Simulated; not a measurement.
How long does HSE06 take for Zn8Ga16NO31?

The system is a supercell of composition Zn8Ga16NO31 with a charge of −1 per cell. A run at the HSE06 level (56 atoms, 1×1×1 shifted k mesh) finished in 12 s, on one NVIDIA GB200 GPU and 8 threads of an Arm Neoverse V2.

Cell: 56 atoms, edges of 8.340 Å, angles of 90°, 10.36 Å³ per atom. Single point with forces, populations and analysis of states, computed with an electronic-structure code. Settings: plane waves to 420 eV with PAW; a 1×1×1 shifted k mesh; no spin polarisation; symmetry off. HSE06 took 12 s on one NVIDIA GB200 GPU and 8 threads of an Arm Neoverse V2. Result: gap 4.72 eV, largest force 0.326 eV/Å.

Starting cell: 56 atoms, edges of 8.340 Å, angles of 90°, 10.36 Å³ per atom. Its atoms' positions may differ from those above. Relaxation of the atoms, computed with an electronic-structure code. Further output: populations. Settings: plane waves to 420 eV with PAW; a 1×1×1 shifted k mesh; no spin polarisation; symmetry off. PBEsol took 4.9 s on one NVIDIA GB200 GPU and 8 threads of an Arm Neoverse V2. Result: gap 3.10 eV.

The HSE06 run was launched with:
    dft run in.yaml --threads 8 --pin off --max-ram 118750MiB --runs-dir r --events-out ev --progress --plain --backend cuda --devices 0, --max-vram 170GiB

Times are wall-clock times, each measured once on a shared host, where other jobs can slow it. Other jobs may have used the GPU too. The program was a development build of December 2026, and later builds may differ in speed. Gaps lie between the cell's highest filled and lowest empty level on the k mesh. The 1×1×1 mesh is coarse, and a denser one would cost more. The results hold for the settings shown, and need not be converged.
